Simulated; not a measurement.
# C3H3FN2S: results and run times by method

C3H3FN2S (SMILES Fc1[nH]ncc1S) has 10 atoms, and is taken here as neutral and with spin multiplicity 1. A run at the CCSD(T)/def2-SVP level (117 basis functions) finished in 22 s, on 2 threads of an Arm Neoverse V2. Every run below took under a minute.

Neighbour distances include: C–S 1.77 Å, C–F 1.32 Å, N–N 1.34 Å, C–N 1.33 to 1.36 Å. Single points, computed with an electronic-structure code. Each run used 2 threads of an Arm Neoverse V2.

| Method | Basis | Energy (hartree) | Correlation energy (hartree) | Wall time | Notes |
| --- | --- | --- | --- | --- | --- |
| MP2 | def2-TZVPP (270 functions) | −722.59702 | −1.29365 | 10 s | 11 frozen orbitals |
| CCSD(T) | def2-SVP (117 functions) | −721.88394 | −1.09926 | 22 s | 11 frozen orbitals |

No cost ratio is given, since the runs differ in settings.

Another geometry was used too. Neighbour distances include: C–S 1.76 Å, C–F 1.33 Å, N–N 1.33 Å, C–N 1.31 to 1.35 Å. Single point, computed with an electronic-structure code. Settings: def2-SVP (117 functions); no search from other starts. r²SCAN-D4 took 2.2 s on 2 threads of an Arm Neoverse V2. Result: energy −723.06338 hartree, HOMO–LUMO gap 5.01 eV.

The CCSD(T)/def2-SVP run was launched with `dft run input.yaml --threads 2 --pin off --max-ram 5220MiB --events-out events.jsonl --progress --plain --runs-dir runs`.

Times are wall-clock times, each measured once on a host shared with other jobs, which makes it rough. The times of the program are those of a development build of December 2026. Unless noted, its times include a search for a lower state from other starts. The results hold for the settings shown, and need not be converged.
